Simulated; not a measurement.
Timings for NbSiH4OCl5: PBE, CCSD(T) and more

NbSiH4OCl5 has 12 atoms, and is taken here as neutral and with spin multiplicity 1. A run at the CCSD(T)/def2-SVP level (142 basis functions) needed 60 s, on 8 threads of an Arm Neoverse V1.

Neighbour distances include: Nb–Cl 2.26 to 2.34 Å, Nb–O 2.26 Å, Si–O 1.73 Å, Si–H 1.48 to 1.49 Å. Single points, computed with an electronic-structure code. Settings: core potential. Each run used 8 threads of an Arm Neoverse V1.

Method     Basis                     Energy (hartree)  Dipole (D)  Wall time  Notes
LDA        def2-TZVPP                −2716.33292       3.59        3.9 s      also forces
PBE-D4     def2-TZVPP                −2724.44225       3.53        5.9 s      also forces
B97M-V     def2-TZVPP                −2724.89914       3.51        22 s       also forces
r²SCAN-D4  def2-TZVPP                −2725.40629       3.65        13 s       also forces
B3LYP-D4   def2-TZVPP                −2725.70840       3.68        16 s       also forces
PBE0-D4    def2-TZVPP                −2724.60412       3.70        16 s       also forces
ωB97M-V    def2-TZVPP                −2725.30929       3.68        32 s       also forces
B2PLYP     def2-TZVPP                −2724.66562       –           17 s
MP2        def2-TZVPP                −2722.23731       –           12 s
CCSD(T)    def2-SVP (142 functions)  −2720.82679       –           60 s

At the same numerical settings on the same kind of machine, r²SCAN-D4/def2-TZVPP took about 2.1 times as long as PBE-D4/def2-TZVPP, and ωB97M-V/def2-TZVPP about 5.4 times. No ratio to PBE-D4/def2-TZVPP is drawn for B2PLYP/def2-TZVPP, MP2/def2-TZVPP or CCSD(T)/def2-SVP, since the runs differ in settings.

The CCSD(T)/def2-SVP run was launched with:
    dft run input.yaml --threads 8 --pin off --max-ram 18432MiB --backend cpu --events-out ev --progress --plain --runs-dir out

Times are wall-clock times, each measured once on a shared host, where other jobs can slow it. The program was a development build of December 2026, and later builds may differ in speed. Unless noted, its times include a search for a lower state from other starts. Results belong to these settings; their convergence is not shown here.
